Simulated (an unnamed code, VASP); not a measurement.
# What PBE and G₀W₀@HSE06 cost for SrC2

The system is a crystal of composition SrC2. A run at the G₀W₀@HSE06 level (6 atoms, 4×4×2 k mesh) took 2.4 h in VASP, with 1 MPI rank on an Intel Xeon Platinum 8259CL (Cascade Lake).

Cell: 6 atoms, space group C2/c, edges of 4.171, 4.171 and 7.684 Å, angles of 104.5°, 104.5° and 64.8°, 19.25 Å³ per atom. Single points, run with VASP 6.6.1. Settings: no spin polarisation.

| Method | Basis | k mesh | Gap (eV) | Pressure (GPa) | Largest force (eV/Å) | Wall time | Hardware | Notes |
| --- | --- | --- | --- | --- | --- | --- | --- | --- |
| PBE | PAW (C, Sr_sv), 520 eV | 7×7×4 | 2.54 | 8.6 | 7.917 | 2.3 min | 1 MPI rank, Intel Xeon Platinum 8488C (Sapphire Rapids) | also forces and stress |
| r²SCAN | PAW (C, Sr_sv), 660 eV | 4×4×2 | 2.86 | 7.4 | 7.382 | 2.9 min | 1 MPI rank, Intel Xeon | also forces, stress and fields on a grid |
| G₀W₀@HSE06 | PAW (C_GW, Sr_sv_GW), 450 eV | 4×4×2 | 4.77 | – | – | 2.4 h | 1 MPI rank, Intel Xeon Platinum 8259CL (Cascade Lake) | 139 bands; screening to 60 eV; PRECFOCK = Fast |

No ratio to PBE is drawn for r²SCAN or G₀W₀@HSE06, since the runs differ in hardware and settings. The 4.77 eV of G₀W₀@HSE06 is a quasiparticle gap; its starting point has 3.82 eV. The forces show that the atoms are well away from equilibrium. The time of r²SCAN includes a first step with PBE, which took 58 s. Of the 2.4 h for G₀W₀@HSE06, the GW step itself took 6.9 min. A busy host probably lengthened the run of PBE.

Another cell: 6 atoms, space group C2/c, edges of 4.155, 4.155 and 7.806 Å, angles of 105.1°, 105.1° and 64.3°, 19.25 Å³ per atom. Single points with forces, stress, populations and fields on a grid, run with the unnamed code. Settings: plane waves to 420 eV with PAW; a 4×4×2 k mesh; no spin polarisation. Each run used 4 threads of an Arm Neoverse V1.

| Method | Gap (eV) | Pressure (GPa) | Largest force (eV/Å) | Notes |
| --- | --- | --- | --- | --- |
| PBE | 2.25 | 0.7 | 0.002 |  |
| HF | 9.70 | 1.8 | 3.090 | also DOS |
| dielectric-dependent PBE hybrid | 4.53 | −1.0 | 1.022 | also DOS |

No ratio to PBE is drawn for dielectric-dependent PBE hybrid, since the runs differ in settings. From PBE to dielectric-dependent PBE hybrid the gap goes from 2.25 to 4.53 eV.

Starting cell: 6 atoms, space group C2/c, edges of 4.171, 4.171 and 7.684 Å, angles of 104.5°, 104.5° and 64.8°, 19.25 Å³ per atom. Relaxations of the atoms, run with the unnamed code. Settings: no spin polarisation. Hardware for each run: 1 thread of an Arm Neoverse V1.

| Method | Basis | k mesh | Gap (eV) |
| --- | --- | --- | --- |
| PBEsol | PAW, 420 eV | 8×8×4 | 2.08 |
| r²SCAN | PAW, 500 eV | 6×6×4 | 2.53 |

Each step of the G₀W₀@HSE06 run was launched with `mpirun -np 1 vasp_std > vasp.out`.

Each time is the wall time of a single run on a host shared with other jobs, which makes it rough. Gaps are read on the k mesh, which can miss the band edges. The results hold for the settings shown, and need not be converged.
